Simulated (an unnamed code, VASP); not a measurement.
# MnPbO3: r²SCAN and HSE06

The system is a crystal of composition MnPbO3. A run at the HSE06 level (5 atoms, 3×3×3 k mesh) took 11 min in VASP, with 1 MPI rank on an AMD EPYC 9R45 (Zen 5).

Starting cell: 5 atoms, space group P4mm, edges of 3.835, 3.835 and 3.867 Å, angles of 90°, 11.38 Å³ per atom. Relaxation of cell and atoms, run with the unnamed code. Further output: fields on a grid. Settings: plane waves to 500 eV with PAW; a 5×5×5 k mesh; no spin polarisation; r²SCAN. Result: relaxed volume 10.96 Å³/atom, no gap.

Another cell: 5 atoms, space group P4mm, edges of 3.831, 3.831 and 4.094 Å, angles of 90°, 12.02 Å³ per atom. Single point with forces, stress and populations, run with VASP 6.6.1. Settings: plane waves to 520 eV with PAW (Mn_pv, O, Pb_d); a 3×3×3 k mesh; spin-polarised. HSE06 (PRECFOCK = Fast) took 11 min with 1 MPI rank on an AMD EPYC 9R45 (Zen 5). Result: gap 0.63 eV, pressure −1.9 GPa, largest force 0.399 eV/Å, net moment 3.00 μB.

The time of HSE06 includes a first step with PBE, which took 18 s.

Each step of the HSE06 run was launched with `mpirun -np 1 vasp_std > vasp.out`.

Each time is the wall time of a single run on a shared host, where other jobs can slow it. Gaps are read on the k mesh, which can miss the band edges. Results belong to these settings; their convergence is not shown here.
